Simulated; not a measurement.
# Timings for C2H4BCl: PBE, CCSD(T) and more

C2H4BCl (SMILES B=C(C)Cl) has 8 atoms, and is taken here as neutral and with spin multiplicity 1. A run at the CCSD(T)/def2-TZVPP level (191 basis functions) finished in 17 s, on 2 threads of an AMD EPYC 9R45 (Zen 5). Every run below took under a minute.

Neighbour distances include: C–Cl 1.78 Å, C–C 1.48 Å, B–C 1.38 Å, C–H 1.09 Å. Single points, run with an electronic-structure code. Settings: def2-TZVPP (191 functions). Each one ran with 2 threads of an AMD EPYC 9R45 (Zen 5).

| Method | Energy (hartree) | Correlation energy (hartree) | HOMO–LUMO gap (eV) | Wall time | Notes |
| --- | --- | --- | --- | --- | --- |
| PBE-D4 | −563.30848 | – | – | 0.90 s |  |
| r²SCAN-D4 | −563.54407 | – | – | 1.6 s |  |
| B3LYP-D4 | −563.67593 | – | – | 1.1 s |  |
| PBE0-D4 | −563.35934 | – | 4.48 | 1.1 s |  |
| ωB97M-V | −563.56440 | – | – | 3.0 s |  |
| CCSD(T) | −562.90547 | −0.68757 | – | 17 s | 8 frozen orbitals |

On like hardware and at like settings, ωB97M-V took about 2.0 times as long as r²SCAN-D4, and CCSD(T) about 11 times.

The CCSD(T) run was launched with `dft run in.yaml --threads 2 --pin off --events-out ev --progress --plain --max-ram 4352MiB`.

Each time is the wall time of a single run on a shared host, where other jobs can slow it. The program was a development build of December 2026, and later builds may differ in speed. Unless noted, its times include a search for a lower state from other starts. The results hold for the settings shown, and need not be converged.
